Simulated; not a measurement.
# How long does MP2 take for C2H6BNO?

C2H6BNO has 11 atoms, and is taken here as neutral and with spin multiplicity 1. A run at the MP2/aug-cc-pVDZ level (169 basis functions) needed 19 s, on 1 thread of an Intel Xeon at 2.5 GHz (Skylake/Cascade Lake).

Neighbour distances include: C–O 1.42 Å, B–O 1.66 Å, C–N 1.15 Å, B–C 1.55 Å. Single points, run with an electronic-structure code. Settings: aug-cc-pVDZ (169 functions). Hardware for each run: 1 thread of an Intel Xeon at 2.5 GHz (Skylake/Cascade Lake).
- PBE-D3(BJ)-ATM: 11 s; energy −234.35975 hartree
- HF: 5.7 s; energy −233.24027 hartree
- r²SCAN50-D3(BJ): 17 s; energy −234.46339 hartree
- ωB97M-V: 38 s; energy −234.55635 hartree
- ωB97X-V: 38 s; energy −234.58201 hartree
- MP2 (5 frozen orbitals): 19 s; energy −233.98231 hartree, correlation energy −0.74203 hartree

At the same numerical settings on the same kind of machine, ωB97M-V took about 3.3 times as long as PBE-D3(BJ)-ATM, and MP2 about 1.6 times.

The MP2 run was launched with `dft run job.yaml --threads 1 --pin off --max-ram 2610MiB --events-out events.jsonl --progress --plain --runs-dir runs`.

Each time is the wall time of a single run on a shared host, where other jobs can slow it. The program was a development build of December 2026, and later builds may differ in speed. Unless noted, its times include a search for a lower state from other starts. The results hold for the settings shown, and need not be converged.
